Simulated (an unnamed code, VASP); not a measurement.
W17S36 at 3 levels of theory: results, times and hardware

The system is a supercell of composition W17S36 with a charge of −4 per cell. A run at the PBE0 level (53 atoms, 1×1×1 k mesh) took 12 min in VASP, on one NVIDIA H100 GPU and 4 MPI ranks on an AMD EPYC 7R13 (Zen 3).

Cell: 53 atoms, edges of 9.381, 9.381 and 12.165 Å, angles of 90°, 90° and 120°, 17.49 Å³ per atom. Single points with forces and stress, computed with VASP 6.6.1. Settings: plane waves to 400 eV with PAW (S, W_sv); a 1×1×1 k mesh; no spin polarisation.

Method  Largest force (eV/Å)  Wall time  Hardware                                                 Notes
PBE     0.015                 9.4 min    1 MPI rank, Intel Xeon Platinum 8481C (Sapphire Rapids)
PBE0    0.530                 12 min     1 × NVIDIA H100 + 4 MPI ranks, AMD EPYC 7R13 (Zen 3)     PRECFOCK = Fast; also fields on a grid

No cost ratio is given, since the runs differ in hardware and settings. The time of PBE0 includes a first step with PBE, which took 3.1 min. A busy host probably lengthened the run of PBE0.

Cell: 53 atoms, edges of 9.381, 9.381 and 12.165 Å, angles of 90°, 90° and 120°, 17.49 Å³ per atom. Its atoms' positions may differ from those above. Single points with forces, run with the unnamed code. Settings: a 1×1×1 shifted k mesh; spin-polarised; total moment held. Each run used one NVIDIA H100 GPU and 2 threads of an AMD EPYC 7R13 (Zen 3).

Method  Basis                         Gap (eV)  Largest force (eV/Å)  Net moment (μB)
PBE     PAW (an earlier set), 550 eV  0.04      0.025                 2.00
r²SCAN  PAW (an earlier set), 500 eV  0.16      0.330                 2.00

Each step of the PBE0 run was launched with:
    mpirun -np 4 vasp_gam > vasp.out

Times are wall-clock times, each measured once on a shared host, where other jobs can slow it. Other jobs may have used the GPU too. Gaps lie between the cell's highest filled and lowest empty level on the k mesh. The 1×1×1 mesh is coarse, and a denser one would cost more. Results belong to these settings; their convergence is not shown here.
